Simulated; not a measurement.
How long does CCSD(T) take for SiNHBrCl?

SiNHBrCl (SMILES N=[Si](Cl)Br) has 5 atoms, and is taken here as neutral and with spin multiplicity 3, which need not be its ground state. A run at the CCSD(T)/def2-TZVP level (159 basis functions) took 3.9 min, on 2 threads of an Arm Neoverse V1. Every run below took under five minutes.

Neighbour distances: Si–Br 2.26 Å, Si–Cl 2.08 Å, Si–N 1.77 Å, N–H 1.03 Å. Single points, run with an electronic-structure code. Settings: unrestricted. Hardware for each run: 2 threads of an Arm Neoverse V1.

Method   Basis                       Energy (hartree)  Correlation energy (hartree)  Dipole (D)  Wall time  Notes
PBE0     def2-TZVPD (192 functions)  −3378.62846       –                             2.17        15 s       also forces
CCSD(T)  def2-TZVP (159 functions)   −3376.75359       −0.78345                      –           3.9 min    20 frozen orbitals

No cost ratio is given, since the runs differ in settings.

The CCSD(T)/def2-TZVP run was launched with:
    dft run input.yaml --threads 2 --pin off --max-ram 4350MiB --events-out events.jsonl --progress --plain --runs-dir runs

Each time is the wall time of a single run on a host shared with other jobs, which makes it rough. The program was a development build of December 2026, and later builds may differ in speed. Unless noted, its times include a search for a lower state from other starts. The results hold for the settings shown, and need not be converged.
